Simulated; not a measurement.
# How long does r²SCAN take for CH4FGeSi?

CH4FGeSi (SMILES [F][Ge]1[CH2][SiH2]1) has 8 atoms, and is taken here as neutral and with spin multiplicity 2. A run at the r²SCAN-D4/def2-SVP level (98 basis functions) took 3.9 s, on 2 threads of an Intel Xeon Platinum 8259CL (Cascade Lake). Every run below took under ten seconds.

Neighbour distances include: Ge–Si 2.71 Å, Ge–F 1.85 Å, Ge–C 2.10 Å, Si–C 1.87 Å. Single points, run with an electronic-structure code. Settings: unrestricted. Each one ran with 2 threads of an Intel Xeon Platinum 8259CL (Cascade Lake).

| Method | Basis | Energy (hartree) | Wall time | Notes |
| --- | --- | --- | --- | --- |
| r²SCAN-D4 | def2-SVP (98 functions) | −2506.26594 | 3.9 s | no search from other starts |
| HF | STO-3G (41 functions) | −2475.02790 | 1.1 s |  |

No ratio is drawn from the two times, since the runs differ in settings.

The r²SCAN-D4/def2-SVP run was launched with `dft run input.yaml --threads 2 --pin off --max-ram 4350MiB --events-out events.jsonl --progress --plain --runs-dir runs`.

Times are wall-clock times, each measured once on a shared host, where other jobs can slow it. The program was a development build of December 2026, and later builds may differ in speed. Unless noted, its times include a search for a lower state from other starts. Results belong to these settings; their convergence is not shown here.
